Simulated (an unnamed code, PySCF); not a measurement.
# The cost of calculations on C5H3F3O

C5H3F3O (SMILES Fc1ccc(C(F)F)o1) has 12 atoms, and is taken here as neutral and with spin multiplicity 1. A run at the CCSD(T)/def2-SVP level (141 basis functions) needed 44 s in the unnamed code, on 4 threads of an Arm Neoverse V1.

Neighbour distances: C–F 1.32 to 1.37 Å, C–O 1.35 to 1.38 Å, C–C 1.37 to 1.49 Å, C–H 1.09 to 1.12 Å. Single points, computed with the unnamed code. Each one ran with 4 threads of an Arm Neoverse V1.
- MP2 (def2-TZVPP, 321 functions; 9 frozen orbitals): 9.6 s; energy −566.20683 hartree, correlation energy −1.75471 hartree
- CCSD(T) (def2-SVP, 141 functions; 9 frozen orbitals): 44 s; energy −565.22553 hartree, correlation energy −1.45141 hartree

No ratio is drawn from the two times, since the runs differ in settings.

Another geometry was used too. Neighbour distances: C–F 1.32 to 1.36 Å, C–O 1.33 to 1.36 Å, C–C 1.36 to 1.49 Å, C–H 1.07 to 1.10 Å. NMR calculation with field gradients, run with PySCF 2.14.0 (with in-house routines). Settings: pcSseg-1 (168 functions); density fitting; PBE0. Result: mean C shielding 58.7 ppm, mean H shielding 25.06 ppm, HOMO–LUMO gap 6.62 eV.

Neighbour distances: C–F 1.32 to 1.36 Å, C–O 1.33 to 1.36 Å, C–C 1.36 to 1.49 Å, C–H 1.07 to 1.10 Å. Single point, run with the unnamed code. Settings: def2-SVP (141 functions); no search from other starts. r²SCAN-D4 took 1.7 s on 4 threads of an Arm Neoverse V1. Result: energy −566.35201 hartree.

The CCSD(T)/def2-SVP run was launched with `dft run input.yaml --threads 4 --pin off --max-ram 7830MiB --events-out events.jsonl --progress --plain --runs-dir runs`.

Times are wall-clock times, each measured once on a shared host, where other jobs can slow it. The times of the unnamed code are those of a development build of December 2026. Unless noted, its times include a search for a lower state from other starts. The results hold for the settings shown, and need not be converged.
